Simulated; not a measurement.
CH2F3LiSi: results and run times by method

CH2F3LiSi has 8 atoms, and is taken here as neutral and with spin multiplicity 1. A run at the r²SCAN-D4/def2-SVP level (93 basis functions) needed 4.2 s, on 1 thread of an Arm Neoverse V1. Every run below took under ten seconds.

Neighbour distances include: Si–C 1.77 Å, Li–Si 2.66 Å, C–F 1.41 Å, Li–F 1.59 to 1.79 Å. No bond of normal length joins CHF2LiSi and HF, which come within 1.51 Å. Single points, computed with an electronic-structure code. Each one ran with 1 thread of an Arm Neoverse V1.

Method     Basis                    Energy (hartree)  Wall time  Notes
r²SCAN-D4  def2-SVP (93 functions)  −635.27594        4.2 s      no search from other starts
HF         STO-3G (36 functions)    −625.50818        0.53 s

No ratio is drawn from the two times, since the runs differ in settings.

The r²SCAN-D4/def2-SVP run was launched with:
    dft run input.yaml --threads 1 --pin off --max-ram 2610MiB --events-out events.jsonl --progress --plain --runs-dir runs

Times are wall-clock times, each measured once on a shared host, where other jobs can slow it. The times of the program are those of a development build of December 2026. Unless noted, its times include a search for a lower state from other starts. Results belong to these settings; their convergence is not shown here.
